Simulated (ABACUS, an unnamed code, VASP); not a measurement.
How long does HSE06 take for Rh?

The system is a crystal of composition Rh. A relaxation of cell and atoms at the HSE06 level (1 atom, 6×6×6 k mesh) needed 16 s in the unnamed code, on 2 threads of an Arm Neoverse V1.

Starting cell: 1 atom, space group Fm-3m, edges of 2.684 Å, angles of 60°, 13.67 Å³ per atom. Relaxations of cell and atoms, run with the unnamed code. Settings: no spin polarisation.

Method      Basis        k mesh    Relaxed volume (Å³/atom)  Gap (eV)  Wall time  Hardware
PBE-D3(BJ)  PAW, 420 eV  12×12×12  13.64                     none      1.6 s      2 threads, Arm Neoverse V1
PBEsol      PAW, 420 eV  12×12×12  13.50                     none      2.3 s      2 threads, Arm Neoverse V1
r²SCAN      PAW, 500 eV  12×12×12  13.71                     none      4.3 s      2 threads, Arm Neoverse V1
HF          PAW, 420 eV  6×6×6     13.84                     none      23 s       2 threads, Intel Xeon Platinum 8488C (Sapphire Rapids)
HSE06       PAW, 420 eV  6×6×6     13.55                     none      16 s       2 threads, Arm Neoverse V1
PBE0        PAW, 420 eV  6×6×6     13.53                     none      21 s       2 threads, Arm Neoverse V1

No ratio to PBE-D3(BJ) is drawn for r²SCAN, HSE06 or PBE0, since the runs differ in settings.

The cell is the same as at the start above. Single points, run with VASP 6.6.1. Settings: plane waves to 520 eV with PAW (Rh_pv); a 7×7×7 k mesh; no spin polarisation.

Method   Gap (eV)  Pressure (GPa)  Hardware
revPBE   none      9.7             1 MPI rank, Intel Xeon Platinum 8488C (Sapphire Rapids)
r²SCAN   none      1.2             1 MPI rank, AMD EPYC 9R45 (Zen 5)
r²SCAN0  none      −7.8            1 MPI rank, Intel Xeon Platinum 8488C (Sapphire Rapids)

The cell is the same as above. Single points with forces and stress, run with the unnamed code. Settings: plane waves to 420 eV with PAW; no spin polarisation.

Method  k mesh    Gap (eV)  Pressure (GPa)  Wall time  Hardware                                            Notes
PBE     12×12×12  none      7.3             1.1 s      2 threads, Arm Neoverse V1                          also bands on a path
PBE0    8×8×8     none      −2.9            17 s       1 × NVIDIA H100 + 2 threads, AMD EPYC 7R13 (Zen 3)

No cost ratio is given, since the runs differ in hardware and settings.

The cell is the same as above. Single points with stress, run with ABACUS 3.10.1. Settings: no spin polarisation. Each run used 4 MPI ranks on an Intel Xeon Platinum 8488C (Sapphire Rapids).

Method  Basis                                         k mesh    Gap (eV)  Pressure (GPa)
RPBE    PseudoDojo NC SR 0.4.1 PBE standard, 1211 eV  10×10×10  none      12.5
r²SCAN  SG15 ONCV 1.2 PBE, 1401 eV                    8×8×8     none      −0.3

The HSE06 run was launched with:
    dft run input.yaml --threads 2 --pin off --max-ram 5632MiB --backend cpu --events-out ev --progress --plain --runs-dir out

Each time is the wall time of a single run on a shared host, where other jobs can slow it. Other jobs may have used the GPU too. The times of the unnamed code are those of a development build of December 2026. The 6×6×6 mesh is coarse, and a denser one would cost more. The results hold for the settings shown, and need not be converged.
